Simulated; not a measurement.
# How long does r²SCAN take for Bi2Te2O3?

The system is a crystal of composition Bi2Te2O3. A run at the r²SCAN level (7 atoms, 12×12×12 k mesh) finished in 89 s, on 1 thread of an Intel Xeon 6975P-C (Granite Rapids).

Starting cell: 7 atoms, space group R-3m, edges of 7.261 Å, angles of 47.2°, 26.90 Å³ per atom. Relaxation of cell and atoms, run with an electronic-structure code. Settings: plane waves to 420 eV with PAW; a 3×3×3 k mesh; no spin polarisation. PBE took 19 s on 1 thread of an Intel Xeon 6975P-C (Granite Rapids). Result: relaxed volume 18.71 Å³/atom, no gap.

Another cell: 7 atoms, space group R-3m, edges of 14.001 Å, angles of 15°, 22.99 Å³ per atom. Single point with forces and stress, run with an electronic-structure code. Settings: plane waves to 500 eV with PAW; a 12×12×12 k mesh; no spin polarisation. r²SCAN took 89 s on 1 thread of an Intel Xeon 6975P-C (Granite Rapids). Result: no gap, pressure −2.0 GPa, largest force 0.282 eV/Å.

The r²SCAN run was launched with `dft run input.yaml --threads 1 --pin off --max-ram 2560MiB --backend cpu --events-out ev --progress --plain --runs-dir out`.

Each time is the wall time of a single run on a host shared with other jobs, which makes it rough. The program was a development build of December 2026, and later builds may differ in speed. Results belong to these settings; their convergence is not shown here.
